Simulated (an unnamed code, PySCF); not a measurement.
# The cost of calculations on C5H8

C5H8 (SMILES C#CC(C)C) has 13 atoms, and is taken here as neutral and with spin multiplicity 1. A run at the CCSD(T)/def2-TZVPP level (267 basis functions) took 3.0 min in the unnamed code, on 4 threads of an Arm Neoverse V1.

Neighbour distances: C–C 1.20 to 1.53 Å, C–H 1.06 to 1.10 Å. Single points, run with the unnamed code. Each run used 4 threads of an Arm Neoverse V1.

| Method | Basis | Energy (hartree) | Correlation energy (hartree) | HOMO–LUMO gap (eV) | Dipole (D) | Wall time | Notes |
| --- | --- | --- | --- | --- | --- | --- | --- |
| LDA | def2-TZVPP (267 functions) | −193.49717 | – | 6.43 | – | 1.4 s |  |
| revPBE-D4 | def2-TZVPP (267 functions) | −195.32277 | – | 6.49 | – | 2.2 s |  |
| B97M-V | def2-TZVPP (267 functions) | −195.35955 | – | 6.92 | – | 9.0 s |  |
| r²SCAN-D4 | def2-TZVPP (267 functions) | −195.22894 | – | 7.11 | 0.82 | 4.7 s | also forces |
| HSE06-D4 | def2-TZVPP (267 functions) | −195.10037 | – | 7.80 | – | 2.9 s |  |
| PBE0-D4 | def2-TZVPP (267 functions) | −195.11317 | – | 8.58 | – | 2.8 s |  |
| r²SCAN0-D4 | def2-TZVPP (267 functions) | −195.21134 | – | 9.06 | – | 4.9 s |  |
| PBE-QIDH | def2-TZVPP (267 functions) | −195.07883 | – | – | – | 6.0 s | 5 frozen orbitals |
| MP2 | def2-QZVPP (525 functions) | −194.89977 | −0.88146 | – | – | 35 s | 5 frozen orbitals |
| RPA@PBE | def2-TZVPP (267 functions) | −195.33826 | −1.37236 | – | – | 5.0 s | 5 frozen orbitals |
| CCSD(T) | def2-TZVPP (267 functions) | −194.91907 | −0.90948 | – | – | 3.0 min | 5 frozen orbitals |

On like hardware and at like settings, PBE-QIDH/def2-TZVPP took about 4.3 times as long as LDA/def2-TZVPP, RPA@PBE/def2-TZVPP about 3.5 times and CCSD(T)/def2-TZVPP about 130 times. No ratio to LDA/def2-TZVPP is drawn for r²SCAN-D4/def2-TZVPP or MP2/def2-QZVPP, since the runs differ in settings.

Another geometry was used too. Neighbour distances: C–C 1.20 to 1.53 Å, C–H 1.05 to 1.10 Å. Single points, computed with PySCF 2.14.0. Settings: def2-SVP (110 functions). Each one ran with 1 thread of an Intel Xeon at 2.7 GHz.

| Method | Energy (hartree) | Correlation energy (hartree) | HOMO–LUMO gap (eV) | Dipole (D) | Notes |
| --- | --- | --- | --- | --- | --- |
| PBE | −194.85629 | – | 6.75 | 0.74 |  |
| r²SCAN | −195.00386 | – | 7.35 | 0.76 |  |
| B3LYP | −195.13891 | – | 8.45 | 0.70 |  |
| B2PLYP | −194.90509 | – | – | – | 5 frozen orbitals |
| CCSD(T) | −194.55630 | −0.76170 | – | – | 5 frozen orbitals |

The CCSD(T)/def2-TZVPP run was launched with `dft run in.yaml --threads 4 --pin off --events-out ev --progress --plain --max-ram 10444MiB`.

Times are wall-clock times, each measured once on a shared host, where other jobs can slow it. The unnamed code was a development build of December 2026, and later builds may differ in speed. Unless noted, its times include a search for a lower state from other starts. Results belong to these settings; their convergence is not shown here.
